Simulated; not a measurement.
# CH2NaO2 at 6 levels of theory: results, times and hardware

CH2NaO2 (SMILES O=CO.[Na+]) has 6 atoms, and is taken here with a charge of +1 and with spin multiplicity 1. A run at the CCSD(T)/def2-TZVPPD level (186 basis functions) took 66 s, on 2 threads of an Arm Neoverse V1.

Neighbour distances: C–O 1.22 to 1.30 Å, O–H 0.97 Å, C–H 1.10 Å. No bond of normal length joins Na and CH2O2, which come within 4.30 Å. Single points, run with an electronic-structure code. Settings: def2-TZVPPD (186 functions). Each one ran with 2 threads of an Arm Neoverse V1.

| Method | Energy (hartree) | Correlation energy (hartree) | HOMO–LUMO gap (eV) | Wall time | Notes |
| --- | --- | --- | --- | --- | --- |
| PBE-D4 | −351.62608 | – | – | 2.1 s |  |
| r²SCAN-D4 | −351.82125 | – | – | 4.0 s |  |
| B3LYP-D4 | −351.95963 | – | – | 3.0 s |  |
| PBE0-D4 | −351.63819 | – | 5.22 | 2.8 s |  |
| ωB97M-V | −351.87210 | – | – | 9.5 s |  |
| CCSD(T) | −351.36044 | −0.82565 | – | 66 s | 4 frozen orbitals |

With matching settings and hardware, r²SCAN-D4 took about 1.9 times as long as PBE-D4, ωB97M-V about 4.5 times and CCSD(T) about 31 times.

The CCSD(T) run was launched with `dft run in.yaml --threads 2 --pin off --events-out ev --progress --plain --max-ram 5222MiB`.

Each time is the wall time of a single run on a host shared with other jobs, which makes it rough. The times of the program are those of a development build of December 2026. Unless noted, its times include a search for a lower state from other starts. Results belong to these settings; their convergence is not shown here.
